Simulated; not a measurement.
Timings for CH8BFNSi: HF and r²SCAN

CH8BFNSi (SMILES C[NH+]([SiH3])BF) has 13 atoms, and is taken here with a charge of +1 and with spin multiplicity 1. A run at the r²SCAN-D4/def2-SVP level (114 basis functions) needed 3.6 s, on 2 threads of an AMD EPYC 7R43 (Zen 3).

Neighbour distances include: Si–N 1.94 Å, B–F 1.29 Å, C–N 1.48 Å, B–N 1.49 Å. Single points, run with an electronic-structure code. Each run used 2 threads of an AMD EPYC 7R43 (Zen 3).

Method     Basis                     Energy (hartree)  HOMO–LUMO gap (eV)  Wall time  Notes
r²SCAN-D4  def2-SVP (114 functions)  −511.27059        7.35                3.6 s      no search from other starts
HF         STO-3G (37 functions)     −503.78046        –                   0.49 s

No ratio is drawn from the two times, since the runs differ in settings.

The r²SCAN-D4/def2-SVP run was launched with:
    dft run input.yaml --threads 2 --pin off --max-ram 4350MiB --events-out events.jsonl --progress --plain --runs-dir runs

Each time is the wall time of a single run on a host shared with other jobs, which makes it rough. The times of the program are those of a development build of December 2026. Unless noted, its times include a search for a lower state from other starts. The results hold for the settings shown, and need not be converged.
